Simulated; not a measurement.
# The cost of calculations on AlGeH3

AlGeH3 has 5 atoms, and is taken here as neutral and with spin multiplicity 3, which need not be its ground state. A run at the CCSDT(Q)/cc-pVTZ level (119 basis functions) finished in 27 s, on one NVIDIA H100 GPU and 2 threads of an AMD EPYC 7R13 (Zen 3). Every run below took under a minute.

Neighbour distances: Al–Ge 2.49 Å, Ge–H 1.57 to 1.67 Å. Single points, computed with an electronic-structure code. Settings: cc-pVTZ (119 functions); unrestricted.

| Method | Energy (hartree) | Correlation energy (hartree) | Dipole (D) | Wall time | Hardware | Notes |
| --- | --- | --- | --- | --- | --- | --- |
| BLYP | −2321.17944 | – | – | 3.9 s | 1 × NVIDIA H100 + 2 threads, AMD EPYC 7R13 (Zen 3) |  |
| PBE | −2320.67300 | – | – | 3.9 s | 1 × NVIDIA H100 + 2 threads, AMD EPYC 7R13 (Zen 3) |  |
| r²SCAN | −2321.09556 | – | 1.67 | 4.2 s | 1 × NVIDIA H100 + 2 threads, AMD EPYC 7R13 (Zen 3) | also forces |
| HF | −2318.93684 | – | – | 13 s | 1 thread, AMD EPYC 7R13 (Zen 3) |  |
| B3LYP | −2321.19487 | – | – | 4.4 s | 1 × NVIDIA H100 + 2 threads, AMD EPYC 7R13 (Zen 3) |  |
| PBE0 | −2320.74989 | – | 1.56 | 3.0 s | 1 × NVIDIA H100 + 2 threads, AMD EPYC 7R13 (Zen 3) | also forces |
| ωB97M-V | −2320.97163 | – | 1.81 | 6.5 s | 1 × NVIDIA H100 + 2 threads, AMD EPYC 7R13 (Zen 3) | also forces |
| B2PLYP | −2320.58479 | – | – | 6.0 s | 1 × NVIDIA H100 + 2 threads, AMD EPYC 7R13 (Zen 3) | 19 frozen orbitals |
| RPA@PBE | −2319.27515 | −0.38209 | – | 4.5 s | 1 × NVIDIA H100 + 2 threads, AMD EPYC 7R13 (Zen 3) | 19 frozen orbitals |
| CCSD(T) | −2319.14782 | −0.21094 | – | 11 s | 1 × NVIDIA H100 + 2 threads, AMD EPYC 7R13 (Zen 3) | 19 frozen orbitals; also forces |
| CCSDT(Q) | −2319.14992 | −0.21305 | – | 27 s | 1 × NVIDIA H100 + 2 threads, AMD EPYC 7R13 (Zen 3) | 19 frozen orbitals |

No ratio to PBE is drawn for the higher levels, because of different settings or searches for a lower state. CCSDT(Q) lies 2.10 millihartree below CCSD(T).

The CCSDT(Q) run was launched with `dft run in.yaml --threads 2 --pin off --events-out ev --progress --plain --max-ram 16896MiB --backend cuda --devices 0, --max-vram 18GiB`.

Each time is the wall time of a single run on a shared host, where other jobs can slow it. Other jobs may have used the GPU too. The program was a development build of December 2026, and later builds may differ in speed. Unless noted, its times include a search for a lower state from other starts. Results belong to these settings; their convergence is not shown here.
